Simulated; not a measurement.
# How long does CCSD(T) take for C4H8O3?

C4H8O3 (SMILES COC1(OC)CO1) has 15 atoms, and is taken here as neutral and with spin multiplicity 1. A run at the CCSD(T)/def2-SVP level (138 basis functions) needed 25 s, on 2 threads of an Intel Xeon Gold 6455B (Sapphire Rapids).

Neighbour distances: C–O 1.38 to 1.46 Å, C–C 1.47 Å, C–H 1.11 Å. Single points, computed with an electronic-structure code. Hardware for each run: 2 threads of an Intel Xeon Gold 6455B (Sapphire Rapids).

| Method | Basis | Energy (hartree) | Correlation energy (hartree) | Wall time | Notes |
| --- | --- | --- | --- | --- | --- |
| MP2 | def2-TZVPP (329 functions) | −382.18093 | −1.38072 | 8.1 s | 7 frozen orbitals |
| CCSD(T) | def2-SVP (138 functions) | −381.54593 | −1.19276 | 25 s | 7 frozen orbitals |

No cost ratio is given, since the runs differ in settings.

Another geometry was used too. Neighbour distances: C–O 1.37 to 1.43 Å, C–C 1.47 Å, C–H 1.08 to 1.09 Å. Single point, computed with an electronic-structure code. Settings: def2-SVP (138 functions); no search from other starts. r²SCAN-D4 took 1.4 s on 2 threads of an Intel Xeon Gold 6455B (Sapphire Rapids). Result: energy −382.35059 hartree, HOMO–LUMO gap 8.36 eV.

The CCSD(T)/def2-SVP run was launched with `dft run input.yaml --threads 2 --pin off --max-ram 5220MiB --events-out events.jsonl --progress --plain --runs-dir runs`.

Each time is the wall time of a single run on a shared host, where other jobs can slow it. The times of the program are those of a development build of December 2026. Unless noted, its times include a search for a lower state from other starts. Results belong to these settings; their convergence is not shown here.
